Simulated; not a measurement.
# Timings for CeSe2: LDA, r²SCAN and more

The system is a crystal of composition CeSe2. A run at the r²SCAN level (9 atoms, 4×4×6 k mesh) needed 56 s, on 4 threads of an Arm Neoverse V1.

Cell: 9 atoms, space group P-62m, edges of 7.719, 7.719 and 4.266 Å, angles of 90°, 90° and 120°, 24.46 Å³ per atom. Single points with forces, stress and populations, computed with an electronic-structure code. Settings: a 4×4×6 k mesh; no spin polarisation. Hardware for each run: 4 threads of an Arm Neoverse V1.

| Method | Basis | Gap (eV) | Pressure (GPa) | Largest force (eV/Å) | Wall time | Notes |
| --- | --- | --- | --- | --- | --- | --- |
| LDA | PAW, 420 eV | none | −5.5 | 0.013 | 12 s |  |
| PBEsol | PAW, 420 eV | none | −3.8 | 0.015 | 11 s |  |
| r²SCAN | PAW, 500 eV | 0.02 | −0.5 | 0.030 | 56 s | also fields on a grid |

No ratio to LDA is drawn for r²SCAN, since the runs differ in settings.

The r²SCAN run was launched with `dft run input.yaml --threads 4 --pin off --max-ram 8192MiB --backend cpu --events-out ev --progress --plain --runs-dir out`.

Times are wall-clock times, each measured once on a shared host, where other jobs can slow it. The program was a development build of December 2026, and later builds may differ in speed. Gaps are read on the k mesh, which can miss the band edges. Results belong to these settings; their convergence is not shown here.
